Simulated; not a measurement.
# C2H5AlFNO at 8 levels of theory: results, times and hardware

C2H5AlFNO has 11 atoms, and is taken here as neutral and with spin multiplicity 1. A run at the CCSD(T)/def2-TZVPP level (267 basis functions) needed 3.9 min, on 4 threads of an Arm Neoverse V2. Every run below took under five minutes.

Neighbour distances include: Al–O 1.74 Å, Al–N 1.77 Å, Al–C 1.93 to 2.23 Å, C–F 1.38 Å. Single points, computed with an electronic-structure code. Each run used 4 threads of an Arm Neoverse V2.

| Method | Basis | Energy (hartree) | Correlation energy (hartree) | HOMO–LUMO gap (eV) | Dipole (D) | Wall time | Notes |
| --- | --- | --- | --- | --- | --- | --- | --- |
| PBE-D4 | def2-TZVPP (267 functions) | −551.21394 | – | 4.80 | 3.74 | 2.7 s | also forces |
| r²SCAN-D4 | def2-TZVPP (267 functions) | −551.50934 | – | 5.56 | 3.84 | 5.5 s | also forces |
| PBE0-D4 | def2-TZVPP (267 functions) | −551.24551 | – | 7.00 | – | 3.0 s |  |
| ωB97M-V | def2-TZVPP (267 functions) | −551.57283 | – | 10.75 | 3.92 | 11 s | also forces |
| ωB97X-V | def2-TZVPP (267 functions) | −551.54792 | – | 11.27 | – | 8.0 s |  |
| B2PLYP | def2-TZVPP (267 functions) | −551.35653 | – | – | – | 5.0 s | 10 frozen orbitals |
| MP2 | def2-QZVPP (505 functions) | −550.73441 | −1.18483 | – | – | 26 s | 10 frozen orbitals |
| CCSD(T) | def2-TZVPP (267 functions) | −550.69554 | −1.16729 | – | – | 3.9 min | 10 frozen orbitals |

At the same numerical settings on the same kind of machine, r²SCAN-D4/def2-TZVPP took about 2.0 times as long as PBE-D4/def2-TZVPP, and ωB97M-V/def2-TZVPP about 4.1 times. No ratio to PBE-D4/def2-TZVPP is drawn for the other higher levels, since the runs differ in settings.

The CCSD(T)/def2-TZVPP run was launched with `dft run in.yaml --threads 4 --pin off --events-out ev --progress --plain --max-ram 10444MiB`.

Times are wall-clock times, each measured once on a shared host, where other jobs can slow it. The times of the program are those of a development build of December 2026. Unless noted, its times include a search for a lower state from other starts. Results belong to these settings; their convergence is not shown here.
